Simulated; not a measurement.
# C3H8AlK at 2 levels of theory: results, times and hardware

C3H8AlK (SMILES C[CH](C)[AlH][K]) has 13 atoms, and is taken here as neutral and with spin multiplicity 1. A run at the r²SCAN-D4/def2-SVP level (124 basis functions) took 6.3 s, on 2 threads of an Arm Neoverse N1. Every run below took under ten seconds.

Neighbour distances include: K–Al 3.06 Å, Al–C 2.04 Å, C–C 1.53 to 1.54 Å, Al–H 1.60 Å. Single points, run with an electronic-structure code. Each run used 2 threads of an Arm Neoverse N1.
- r²SCAN-D4 (def2-SVP, 124 functions; no search from other starts): 6.3 s; energy −961.06765 hartree
- HF (STO-3G, 45 functions): 0.36 s; energy −948.96091 hartree

No ratio is drawn from the two times, since the runs differ in settings.

The r²SCAN-D4/def2-SVP run was launched with `dft run input.yaml --threads 2 --pin off --max-ram 4350MiB --events-out events.jsonl --progress --plain --runs-dir runs`.

Times are wall-clock times, each measured once on a shared host, where other jobs can slow it. The program was a development build of December 2026, and later builds may differ in speed. Unless noted, its times include a search for a lower state from other starts. Results belong to these settings; their convergence is not shown here.
